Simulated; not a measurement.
# Timings for Pb2O3: PBE, HSE06 and more

The system is a crystal of composition Pb2O3. A run at the HSE06 level (10 atoms, 4×2×4 k mesh) finished in 2.2 min, on 4 threads of an Arm Neoverse V2. Every run below took under five minutes.

Cell: 10 atoms, space group Pmn2_1, edges of 3.528, 7.312 and 5.674 Å, angles of 90°, 14.64 Å³ per atom. Single points with forces, stress and bands on a path, run with an electronic-structure code. Settings: no spin polarisation. Hardware for each run: 4 threads of an Arm Neoverse V2.
- PBE (plane waves to 420 eV with PAW; 8×4×4 mesh): 23 s; gap 0.24 eV, pressure 5.2 GPa, largest force 0.262 eV/Å
- r²SCAN (plane waves to 500 eV with PAW; 8×4×4 mesh; also fields on a grid): 32 s; gap 0.43 eV, pressure 0.0 GPa, largest force 0.003 eV/Å
- HSE06 (plane waves to 420 eV with PAW; 4×2×4 mesh): 2.2 min; gap 0.91 eV, pressure −2.1 GPa, largest force 0.280 eV/Å
- PBE0 (plane waves to 420 eV with PAW; 4×2×4 mesh; also fields on a grid): 2.4 min; gap 1.58 eV, pressure −2.2 GPa, largest force 0.292 eV/Å

No ratio to PBE is drawn for r²SCAN, HSE06 or PBE0, since the runs differ in settings.

Starting cell: 10 atoms, space group Pmn2_1, edges of 3.570, 7.431 and 5.761 Å, angles of 90°, 15.28 Å³ per atom. Relaxations of cell and atoms, computed with an electronic-structure code. Settings: a 6×4×4 k mesh; no spin polarisation. Each run used 4 threads of an Arm Neoverse V2.
- PBEsol (plane waves to 420 eV with PAW): 63 s; relaxed volume 14.53 Å³/atom, gap 0.24 eV
- r²SCAN (plane waves to 500 eV with PAW): 2.1 min; relaxed volume 14.64 Å³/atom, gap 0.48 eV

No ratio is drawn from the two times, since the runs differ in settings.

The HSE06 run was launched with `dft run input.yaml --threads 4 --pin off --max-ram 6451MiB --backend cpu --events-out ev --progress --plain --runs-dir out`.

Times are wall-clock times, each measured once on a shared host, where other jobs can slow it. The times of the program are those of a development build of December 2026. Gaps are read on the k mesh, which can miss the band edges. Results belong to these settings; their convergence is not shown here.
